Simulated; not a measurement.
# What PBE and CCSD(T) cost for CdI2

CdI2 has 3 atoms, and is taken here as neutral and with spin multiplicity 1. A run at the CCSD(T)/def2-TZVPP level (156 basis functions) finished in 21 s, on 4 threads of an Intel Xeon at 2.6 GHz, building on an earlier run. Every run below took under a minute.

Neighbour distances: I–I 2.81 Å, Cd–I 2.87 Å. Single points, computed with an electronic-structure code. Settings: no search from other starts; core potential; started from an earlier run. Hardware for each run: 4 threads of an Intel Xeon at 2.6 GHz.
- PBE-D4 (def2-TZVP, 140 functions; also forces): 1.1 s; energy −763.22123 hartree, HOMO–LUMO gap 1.63 eV, dipole 4.35 D
- r²SCAN-D4 (def2-TZVP, 140 functions): 1.6 s; energy −763.51727 hartree, HOMO–LUMO gap 1.86 eV
- B3LYP-D4 (def2-TZVP, 140 functions): 1.2 s; energy −763.48770 hartree, HOMO–LUMO gap 2.89 eV
- PBE0-D4 (def2-TZVP, 140 functions): 1.2 s; energy −763.25096 hartree, HOMO–LUMO gap 3.26 eV
- B2PLYP (def2-TZVP, 140 functions; 8 frozen orbitals): 2.3 s; energy −762.74771 hartree
- CCSD(T) (def2-TZVPP, 156 functions; 8 frozen orbitals): 21 s; energy −761.87672 hartree, correlation energy −1.66471 hartree

No ratio to PBE-D4/def2-TZVP is drawn for the higher levels, since the runs differ in settings.

The CCSD(T)/def2-TZVPP run was launched with `dft run in.yaml --threads 4 --pin off --events-out ev --progress --plain --max-ram 3916MiB`.

Each time is the wall time of a single run on a host shared with other jobs, which makes it rough. The times of the program are those of a development build of December 2026. The results hold for the settings shown, and need not be converged.
